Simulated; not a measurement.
# La2O2: results and run times by method

La2O2 has 4 atoms, and is taken here as neutral and with spin multiplicity 5, which need not be its ground state. A run at the RPA@PBE/def2-TZVP level (142 basis functions) needed 2.1 s, on 4 threads of an AMD EPYC 9B45 (Zen 5), building on an earlier run. Every run below took under a minute.

Neighbour distances: La–La 3.59 Å, La–O 2.24 Å. Single points, computed with an electronic-structure code. Settings: def2-TZVP (142 functions); unrestricted; no search from other starts; core potential; started from an earlier run. Each one ran with 4 threads of an AMD EPYC 9B45 (Zen 5).

| Method | Energy (hartree) | Correlation energy (hartree) | Wall time | Notes |
| --- | --- | --- | --- | --- |
| LDA | −212.48839 | – | 0.70 s |  |
| PBE-D4 | −213.57540 | – | 1.6 s |  |
| B97M-V | −213.64393 | – | 4.6 s |  |
| r²SCAN-D4 | −213.64316 | – | 6.5 s |  |
| PBE0-D4 | −213.50668 | – | 1.8 s |  |
| ωB97M-V | −213.44138 | – | 18 s |  |
| ωB97X-V | −213.53818 | – | 16 s |  |
| PBE-QIDH | −213.31941 | – | 3.5 s | 2 frozen orbitals |
| RPA@PBE | −213.36733 | −1.34737 | 2.1 s | 2 frozen orbitals |

No ratio to PBE-D4 is drawn for the higher levels, because of a start from an earlier run.

The RPA@PBE run was launched with `dft run in.yaml --threads 4 --pin off --events-out ev --progress --plain --max-ram 3916MiB`.

Times are wall-clock times, each measured once on a shared host, where other jobs can slow it. The program was a development build of December 2026, and later builds may differ in speed. Results belong to these settings; their convergence is not shown here.
